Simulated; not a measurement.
# C3AlN3O3 at 11 levels of theory: results, times and hardware

C3AlN3O3 (SMILES O=C=[N][Al]([N]=C=O)[N]=C=O) has 10 atoms, and is taken here as neutral and with spin multiplicity 1. A run at the CCSD(T)/def2-TZVPP level (321 basis functions) finished in 28 s, on one NVIDIA H100 GPU and 2 threads of an AMD EPYC 7R13 (Zen 3). Every run below took under a minute.

Neighbour distances: Al–N 1.74 Å, C–O 1.16 Å, C–N 1.20 Å. Single points, computed with an electronic-structure code. Each one ran with one NVIDIA H100 GPU and 2 threads of an AMD EPYC 7R13 (Zen 3).

| Method | Basis | Energy (hartree) | Correlation energy (hartree) | HOMO–LUMO gap (eV) | Dipole (D) | Wall time | Notes |
| --- | --- | --- | --- | --- | --- | --- | --- |
| LDA | def2-TZVPP (321 functions) | −742.13084 | – | 5.02 | – | 15 s |  |
| revPBE-D4 | def2-TZVPP (321 functions) | −746.92686 | – | 5.18 | – | 14 s |  |
| B97M-V | def2-TZVPP (321 functions) | −746.95086 | – | 5.68 | – | 20 s |  |
| r²SCAN-D4 | def2-TZVPP (321 functions) | −746.82039 | – | 5.75 | 0.01 | 18 s | also forces |
| HSE06-D4 | def2-TZVPP (321 functions) | −746.39473 | – | 6.55 | – | 15 s |  |
| PBE0-D4 | def2-TZVPP (321 functions) | −746.42377 | – | 7.32 | – | 19 s |  |
| ωB97X-V | def2-TZVPP (321 functions) | −746.87814 | – | 11.59 | – | 16 s |  |
| B2PLYP | def2-TZVPP (321 functions) | −746.63748 | – | – | – | 14 s | 14 frozen orbitals |
| MP2 | def2-QZVPP (583 functions) | −745.79161 | −1.86345 | – | – | 22 s | 14 frozen orbitals |
| RPA@PBE | def2-TZVPP (321 functions) | −746.38352 | −2.60332 | – | – | 17 s | 14 frozen orbitals |
| CCSD(T) | def2-TZVPP (321 functions) | −745.70509 | −1.80488 | – | – | 28 s | 14 frozen orbitals |

No ratio to LDA/def2-TZVPP is drawn for the higher levels, because of different settings or a GPU on a shared host. A busy host probably lengthened these runs.

The CCSD(T)/def2-TZVPP run was launched with `dft run in.yaml --threads 2 --pin off --events-out ev --progress --plain --max-ram 32768MiB --backend cuda --devices 0, --max-vram 18GiB`.

Each time is the wall time of a single run on a host shared with other jobs, which makes it rough. Other jobs may have used the GPU too. The times of the program are those of a development build of December 2026. Unless noted, its times include a search for a lower state from other starts. Results belong to these settings; their convergence is not shown here.
